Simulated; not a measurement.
# C4H5NO: results and run times by method

C4H5NO (SMILES N#CCC1CO1) has 11 atoms, and is taken here as neutral and with spin multiplicity 3, which need not be its ground state. A run at the CCSD(T)/def2-SVP level (109 basis functions) finished in 8.9 min, on 1 thread of an Arm Neoverse V1.

Neighbour distances: C–O 1.41 to 1.42 Å, C–N 1.15 Å, C–C 1.45 to 1.51 Å, C–H 1.09 Å. Single points, run with an electronic-structure code. Settings: def2-SVP (109 functions); unrestricted. Each one ran with 1 thread of an Arm Neoverse V1.

| Method | Energy (hartree) | Correlation energy (hartree) | Wall time | Notes |
| --- | --- | --- | --- | --- |
| PBE | −284.54779 | – | 47 s |  |
| revPBE | −284.81446 | – | 50 s |  |
| r²SCAN | −284.72577 | – | 2.3 min |  |
| HF | −283.20722 | – | 37 s |  |
| B3LYP | −284.88278 | – | 47 s |  |
| PBE0 | −284.56019 | – | 49 s |  |
| MP2 | −284.00585 | −0.79863 | 45 s | 6 frozen orbitals |
| CCSD(T) | −284.09599 | −0.88877 | 8.9 min | 6 frozen orbitals |

No ratio to PBE is drawn for the higher levels, because of different settings or searches for a lower state. MP2 gives 90 % of the correlation energy of CCSD(T).

The CCSD(T) run was launched with `dft run input.yaml --threads 1 --pin off --max-ram 2610MiB --events-out events.jsonl --progress --plain --runs-dir runs`.

Each time is the wall time of a single run on a shared host, where other jobs can slow it. The times of the program are those of a development build of December 2026. Unless noted, its times include a search for a lower state from other starts. The results hold for the settings shown, and need not be converged.
